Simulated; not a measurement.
# The cost of calculations on CH3Cl4NW

CH3Cl4NW has 10 atoms, and is taken here as neutral and with spin multiplicity 3, which need not be its ground state. A run at the PBE0-D4/def2-TZVP level (268 basis functions) took 46 s, on 4 threads of an Arm Neoverse V1. Every run below took under five minutes.

Neighbour distances: W–Cl 2.33 Å, W–N 1.72 Å, C–N 1.41 Å, C–H 1.11 Å. Single points, computed with an electronic-structure code. Settings: def2-TZVP (268 functions); unrestricted; no search from other starts; core potential. Each run used 4 threads of an Arm Neoverse V1.

| Method | Energy (hartree) | Wall time | Notes |
| --- | --- | --- | --- |
| PBE-D4 | −2002.01375 | 28 s | started from an earlier run |
| r²SCAN-D4 | −2002.68749 | 66 s | started from an earlier run |
| PBE0-D4 | −2002.08635 | 46 s |  |

No ratio to PBE-D4 is drawn for r²SCAN-D4 or PBE0-D4, because of different settings or a start from an earlier run.

The PBE0-D4 run was launched with `dft run in.yaml --threads 4 --pin off --events-out ev --progress --plain --max-ram 4787MiB`.

Each time is the wall time of a single run on a shared host, where other jobs can slow it. The program was a development build of December 2026, and later builds may differ in speed. The results hold for the settings shown, and need not be converged.
